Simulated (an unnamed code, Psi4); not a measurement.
# GaH3O: results and run times by method

GaH3O has 5 atoms, and is taken here with a charge of −1 and with spin multiplicity 2. A run at the CCSD(T)/def2-TZVPD level (121 basis functions) needed 19 s in the unnamed code, on 4 threads of an Arm Neoverse V2, building on an earlier run.

Neighbour distances: Ga–O 1.79 Å, Ga–H 1.55 to 1.56 Å, O–H 0.96 Å. Single points, computed with the unnamed code. Settings: def2-TZVPD (121 functions); unrestricted. Each run used 4 threads of an Arm Neoverse V2.

| Method | Energy (hartree) | Correlation energy (hartree) | Wall time | Notes |
| --- | --- | --- | --- | --- |
| PBE-D4 | −2001.53927 | – | 1.6 s | no search from other starts; started from an earlier run |
| r²SCAN-D4 | −2001.86821 | – | 3.0 s | no search from other starts; started from an earlier run |
| PBE0-D4 | −2001.57768 | – | 2.8 s |  |
| CCSD(T) | −2000.38900 | −0.51998 | 19 s | 10 frozen orbitals; no search from other starts; started from an earlier run |

No ratio to PBE-D4 is drawn for r²SCAN-D4, PBE0-D4 or CCSD(T), because of different settings or a start from an earlier run. The highest filled level lies above zero in at least one run, where the extra charge is then held only by the finite basis.

Another geometry was used too. Neighbour distances: Ga–O 1.68 Å, Ga–H 1.54 Å, O–H 0.95 Å. Single points, run with Psi4 1.11. Settings: aug-cc-pVDZ (86 functions); unrestricted.

| Method | Energy (hartree) | Correlation energy (hartree) | Notes |
| --- | --- | --- | --- |
| HF | −1999.80032 | – |  |
| ωB97X-V | −2001.61498 | – |  |
| DSD-PBEP86 | −2000.81915 | – | 10 frozen orbitals; density fitting for correlation |
| MP2 | −2000.10705 | −0.30673 | 10 frozen orbitals |
| MP3 | −2000.11833 | −0.31801 | 10 frozen orbitals |

No ratio to HF is drawn for the higher levels, since the runs differ in hardware or settings. The highest filled level lies above zero in at least one run, where the extra charge is then held only by the finite basis.

The CCSD(T)/def2-TZVPD run was launched with `dft run in.yaml --threads 4 --pin off --events-out ev --progress --plain --max-ram 3916MiB`.

Each time is the wall time of a single run on a shared host, where other jobs can slow it. The unnamed code was a development build of December 2026, and later builds may differ in speed. Unless noted, its times include a search for a lower state from other starts. Results belong to these settings; their convergence is not shown here.
